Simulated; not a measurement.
# FeSi12C12: results and run times by method

The system is a supercell of composition FeSi12C12 with a charge of +1 per cell. A run at the HSE06 level (25 atoms, 1×1×1 shifted k mesh) needed 12 s, on one NVIDIA H100 GPU and 4 threads of an AMD EPYC 7R13 (Zen 3). Every run below took under a minute.

Cell: 25 atoms, edges of 6.162, 6.162 and 9.242 Å, angles of 60°, 9.92 Å³ per atom. Single points with forces, populations and analysis of states, computed with an electronic-structure code. Settings: a 1×1×1 shifted k mesh; spin-polarised; symmetry off.

| Method | Basis | Gap (eV) | Largest force (eV/Å) | Net moment (μB) | Wall time | Hardware |
| --- | --- | --- | --- | --- | --- | --- |
| r²SCAN | PAW, 500 eV | 0.76 | 0.462 | 1.00 | 17 s | 4 threads, AMD EPYC 7R13 (Zen 3) |
| HSE06 | PAW, 420 eV | – | 0.585 | – | 12 s | 1 × NVIDIA H100 + 4 threads, AMD EPYC 7R13 (Zen 3) |

No ratio is drawn from the two times, since the runs differ in hardware and settings. At one k point in this cell, the results of HSE06 may be off.

The HSE06 run was launched with `dft run in.yaml --threads 4 --pin off --max-ram 42750MiB --runs-dir r --events-out ev --progress --plain --backend cuda --devices 0, --max-vram 37GiB`.

Times are wall-clock times, each measured once on a host shared with other jobs, which makes it rough. Other jobs may have used the GPU too. The times of the program are those of a development build of December 2026. With spin, its times can include a search for a lower state. Gaps lie between the cell's highest filled and lowest empty level on the k mesh. The 1×1×1 mesh is coarse, and a denser one would cost more. Results belong to these settings; their convergence is not shown here.
